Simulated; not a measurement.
# Timings for Si15C16Se: r²SCAN and HSE06

The system is a supercell of composition Si15C16Se with a charge of +1 per cell. A run at the HSE06 level (32 atoms, 1×1×1 shifted k mesh) took 37 s, on one NVIDIA H100 GPU and 4 threads of an AMD EPYC 7R13 (Zen 3). Every run below took under a minute.

Cell: 32 atoms, edges of 6.156, 6.156 and 10.076 Å, angles of 90°, 90° and 120°, 10.33 Å³ per atom. Single points with forces, populations and analysis of states, computed with an electronic-structure code. Settings: a 1×1×1 shifted k mesh; spin-polarised; symmetry off.

| Method | Basis | Gap (eV) | Largest force (eV/Å) | Net moment (μB) | Wall time | Hardware |
| --- | --- | --- | --- | --- | --- | --- |
| r²SCAN | PAW, 500 eV | 0.81 | 0.424 | 1.00 | 24 s | 4 threads, AMD EPYC 7R13 (Zen 3) |
| HSE06 | PAW, 420 eV | – | 0.440 | – | 37 s | 1 × NVIDIA H100 + 4 threads, AMD EPYC 7R13 (Zen 3) |

No ratio is drawn from the two times, since the runs differ in hardware and settings. At one k point in this cell, the results of HSE06 may be off.

The HSE06 run was launched with `dft run in.yaml --threads 4 --pin off --max-ram 61750MiB --runs-dir r --events-out ev --progress --plain --backend cuda --devices 0, --max-vram 37GiB`.

Times are wall-clock times, each measured once on a host shared with other jobs, which makes it rough. Other jobs may have used the GPU too. The times of the program are those of a development build of December 2026. With spin, its times can include a search for a lower state. Gaps lie between the cell's highest filled and lowest empty level on the k mesh. The 1×1×1 mesh is coarse, and a denser one would cost more. Results belong to these settings; their convergence is not shown here.
